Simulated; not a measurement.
SrCdSe2: results and run times by method

The system is a crystal of composition SrCdSe2. A run at the HSE06 level (4 atoms, 6×6×6 k mesh) needed 3.7 min, on 4 threads of an Arm Neoverse V1.

Cell: 4 atoms, space group R-3m, edges of 7.191 Å, angles of 34.5°, 26.54 Å³ per atom. Single points with forces, stress and bands on a path, computed with an electronic-structure code. Settings: no spin polarisation. Each run used 4 threads of an Arm Neoverse V1.

Method  Basis        k mesh  Gap (eV)  Pressure (GPa)  Largest force (eV/Å)  Wall time  Notes
PBE     PAW, 420 eV  8×8×8   1.38      1.3             0.026                 5.8 s      also fields on a grid
r²SCAN  PAW, 500 eV  8×8×8   2.00      0.3             0.001                 12 s       also fields on a grid
HSE06   PAW, 420 eV  6×6×6   2.31      0.2             0.015                 3.7 min

No ratio to PBE is drawn for r²SCAN or HSE06, since the runs differ in settings.

The HSE06 run was launched with:
    dft run input.yaml --threads 4 --pin off --max-ram 3686MiB --backend cpu --events-out ev --progress --plain --runs-dir out

Each time is the wall time of a single run on a shared host, where other jobs can slow it. The times of the program are those of a development build of December 2026. Gaps are read on the k mesh, which can miss the band edges. The results hold for the settings shown, and need not be converged.
